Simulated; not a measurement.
# Timings for Mg3Au13: PBE and r²SCAN

The system is a crystal of composition Mg3Au13. A relaxation of cell and atoms at the r²SCAN level (16 atoms, 8×8×2 k mesh) needed 8.8 min, on 4 threads of an Arm Neoverse V1. Every run below took under ten minutes.

Starting cell: 16 atoms, space group P4mm, edges of 4.154, 4.154 and 16.516 Å, angles of 90°, 17.81 Å³ per atom. Relaxations of cell and atoms, run with an electronic-structure code. Settings: an 8×8×2 k mesh; no spin polarisation.

| Method | Basis | Relaxed volume (Å³/atom) | Gap (eV) | Wall time | Hardware |
| --- | --- | --- | --- | --- | --- |
| PBE | PAW, 420 eV | 17.80 | none | 9.8 min | 1 thread, Arm Neoverse V2 |
| r²SCAN | PAW, 500 eV | 17.32 | none | 8.8 min | 4 threads, Arm Neoverse V1 |

No ratio is drawn from the two times, since the runs differ in hardware and settings.

The r²SCAN run was launched with `dft run input.yaml --threads 4 --pin off --max-ram 8192MiB --backend cpu --events-out ev --progress --plain --runs-dir out`.

Times are wall-clock times, each measured once on a host shared with other jobs, which makes it rough. The times of the program are those of a development build of December 2026. The results hold for the settings shown, and need not be converged.
